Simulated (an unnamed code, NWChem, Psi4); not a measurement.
# CH3NSn: results and run times by method

CH3NSn has 6 atoms, and is taken here as neutral and with spin multiplicity 1. A run at the CCSD(T)/def2-TZVPP level (154 basis functions) took 17 s in the unnamed code, on 4 threads of an Arm Neoverse V1, building on an earlier run.

Neighbour distances: Sn–C 2.13 Å, C–N 1.17 Å, Sn–H 1.71 Å. Single points, run with the unnamed code. Settings: no search from other starts. Each run used 4 threads of an Arm Neoverse V1.

| Method | Basis | Energy (hartree) | Correlation energy (hartree) | HOMO–LUMO gap (eV) | Wall time | Notes |
| --- | --- | --- | --- | --- | --- | --- |
| LDA | def2-TZVP (130 functions) | −307.78722 | – | 6.83 | 0.45 s | core potential; started from an earlier run |
| PBE-D4 | def2-TZVP (130 functions) | −308.83445 | – | 6.89 | 0.75 s | core potential; started from an earlier run |
| B97M-V | def2-TZVP (130 functions) | −308.95148 | – | 7.36 | 2.7 s | core potential; started from an earlier run |
| r²SCAN-D4 | def2-TZVP (130 functions) | −308.97800 | – | 7.40 | 1.5 s | core potential; started from an earlier run |
| HF | STO-3G (40 functions) | −6056.19198 | – | 19.79 | 0.20 s |  |
| LC-ωPBE | def2-TZVP (130 functions) | −308.92052 | – | 13.82 | 0.95 s | core potential; started from an earlier run |
| ωB97M-V | def2-TZVP (130 functions) | −308.87147 | – | 12.74 | 3.0 s | core potential; started from an earlier run |
| ωB97X-V | def2-TZVP (130 functions) | −308.90767 | – | 13.28 | 2.4 s | core potential; started from an earlier run |
| PBE-QIDH | def2-TZVP (130 functions) | −308.62950 | – | – | 1.6 s | 6 frozen orbitals; core potential; started from an earlier run |
| MP2 | def2-TZVP (130 functions) | −308.08053 | −0.66006 | – | 0.80 s | 6 frozen orbitals; core potential; started from an earlier run |
| RPA@PBE | def2-TZVP (130 functions) | −308.38228 | −1.00343 | – | 1.6 s | 6 frozen orbitals; core potential; started from an earlier run |
| CCSD(T) | def2-TZVPP (154 functions) | −308.12997 | −0.70894 | – | 17 s | 6 frozen orbitals; core potential; started from an earlier run |

No ratio to PBE-D4/def2-TZVP is drawn for the higher levels, because of different settings or a start from an earlier run.

Another geometry was used too. Neighbour distances: Sn–C 2.09 Å, C–N 1.14 Å, Sn–H 1.65 Å. Single points, computed with Psi4 1.11. Settings: core potential.

| Method | Basis | Energy (hartree) | Correlation energy (hartree) | HOMO–LUMO gap (eV) | Dipole (D) | Notes |
| --- | --- | --- | --- | --- | --- | --- |
| PBE | def2-SVP (69 functions) | −308.70466 | – | 7.09 | 3.80 | also forces |
| ωB97X-V | def2-SVPD (96 functions) | −308.79122 | – | 13.18 | 4.17 |  |
| DSD-PBEP86 | def2-SVPD (96 functions) | −308.19338 | – | – | – | 6 frozen orbitals; density fitting for correlation |
| MP3 | def2-SVPD (96 functions) | −307.73139 | −0.42974 | – | – | 6 frozen orbitals |

No ratio to PBE/def2-SVP is drawn for ωB97X-V/def2-SVPD, DSD-PBEP86/def2-SVPD or MP3/def2-SVPD, since the runs differ in hardware and settings.

Another geometry was used too. Neighbour distances: Sn–C 2.11 Å, C–N 1.15 Å, Sn–H 1.70 Å. Single points, computed with NWChem 7.3.0.

| Method | Basis | Energy (hartree) | Correlation energy (hartree) | HOMO–LUMO gap (eV) | Dipole (D) | Notes |
| --- | --- | --- | --- | --- | --- | --- |
| PBE | def2-SVP (69 functions) | −308.70934 | – | 7.00 | 3.93 | core potential; also forces |
| TPSS-D3(BJ) | 3-21G | −6092.61668 | – | – | – |  |
| HF | def2-SVP (69 functions) | −307.30004 | – | 15.13 | 4.41 | core potential; also forces |
| PBE0 | def2-SVP (69 functions) | −308.72390 | – | – | – | core potential; also forces |
| CCSD | def2-SVP (69 functions) | −307.72097 | −0.42093 | – | – | 6 frozen orbitals; core potential |

On like hardware and at like settings, PBE0/def2-SVP took about as long as PBE/def2-SVP. No ratio to PBE/def2-SVP is drawn for TPSS-D3(BJ)/3-21G or CCSD/def2-SVP, since the runs differ in hardware or settings.

The CCSD(T)/def2-TZVPP run was launched with `dft run in.yaml --threads 4 --pin off --events-out ev --progress --plain --max-ram 3916MiB`.

Each time is the wall time of a single run on a shared host, where other jobs can slow it. The unnamed code was a development build of December 2026, and later builds may differ in speed. Results belong to these settings; their convergence is not shown here.
